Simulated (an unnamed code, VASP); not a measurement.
# Si3N4 at 3 levels of theory: results, times and hardware

The system is a crystal of composition Si3N4. A relaxation of cell and atoms at the HSE06 level (14 atoms, 3×3×3 k mesh) finished in 24 s in the unnamed code, on 4 threads of an Intel Xeon 6975P-C (Granite Rapids).

Starting cell: 14 atoms, space group Fd-3m, edges of 5.428 Å, angles of 60°, 8.08 Å³ per atom. Relaxations of cell and atoms, run with the unnamed code. Settings: no spin polarisation.
- PBE (plane waves to 420 eV with PAW; 5×5×5 mesh): 4.3 s on 8 threads of an Intel Xeon Platinum 8488C (Sapphire Rapids); relaxed volume 8.44 Å³/atom, gap 3.35 eV
- r²SCAN (plane waves to 500 eV with PAW; 4×4×4 mesh): 4.3 s on 8 threads of an Intel Xeon 6975P-C (Granite Rapids); relaxed volume 8.25 Å³/atom, gap 4.05 eV
- HSE06 (plane waves to 500 eV with PAW; 3×3×3 mesh; also fields on a grid): 24 s on 4 threads of an Intel Xeon 6975P-C (Granite Rapids); relaxed volume 8.19 Å³/atom, gap 4.83 eV

No ratio to PBE is drawn for r²SCAN or HSE06, since the runs differ in hardware and settings.

The cell is the same as at the start above. Single points with forces and stress, computed with VASP 6.6.1. Settings: a 3×3×3 k mesh; no spin polarisation.
- PBE (plane waves to 600 eV with PAW (N, Si)): gap 3.53 eV, pressure 13.8 GPa, largest force 0.125 eV/Å
- r²SCAN (plane waves to 520 eV with PAW (N, Si); also fields on a grid): gap 4.14 eV, pressure 7.2 GPa, largest force 0.079 eV/Å
- HSE06 (plane waves to 520 eV with PAW (N, Si); PRECFOCK = Fast): gap 4.87 eV, pressure 4.2 GPa, largest force 0.015 eV/Å

The HSE06 (unnamed code) run was launched with `dft run input.yaml --threads 4 --pin off --max-ram 10240MiB --backend cpu --events-out ev --progress --plain --runs-dir out`.

Times are wall-clock times, each measured once on a host shared with other jobs, which makes it rough. The times of the unnamed code are those of a development build of December 2026. Gaps are read on the k mesh, which can miss the band edges. Results belong to these settings; their convergence is not shown here.
